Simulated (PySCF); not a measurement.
# Timings for C3H8NSi2: CAM-B3LYP, PBE0 and more

C3H8NSi2 (SMILES CC#C[SiH2][N-][SiH3]) has 14 atoms, and is taken here with a charge of −1 and with spin multiplicity 1. An NMR calculation at the PBE0/pcSseg-1 level (156 basis functions) took 54 s in PySCF, on 1 thread of an Intel Xeon at 2.5 GHz. Every run below took under five minutes.

Neighbour distances include: Si–N 1.66 to 1.67 Å, Si–C 1.88 Å, C–C 1.20 to 1.46 Å, Si–H 1.49 to 1.50 Å. NMR calculations, run with PySCF 2.14.0 (with in-house routines). Settings: density fitting. Each run used 1 thread of an Intel Xeon at 2.5 GHz.

| Method | Basis | Mean C shielding (ppm) | Mean H shielding (ppm) | HOMO–LUMO gap (eV) | Wall time | Notes |
| --- | --- | --- | --- | --- | --- | --- |
| CAM-B3LYP | 6-311+G(2d,p) (226 functions) | 120.0 | 27.89 | 7.74 | 1.7 min | continuum solvent, tetrahydrofuran |
| PBE0 | pcSseg-1 (156 functions) | 119.6 | 27.67 | 5.88 | 54 s | also field gradients |
| X3LYP | ANO-RCC-VDZP (132 functions) | 125.7 | 27.61 | 3.92 | 92 s | also field gradients and a triplet excitation |

No ratio to CAM-B3LYP/6-311+G(2d,p) is drawn for PBE0/pcSseg-1 or X3LYP/ANO-RCC-VDZP, since the runs differ in settings.

Times are wall-clock times, each measured once on a host shared with other jobs, which makes it rough. Results belong to these settings; their convergence is not shown here.
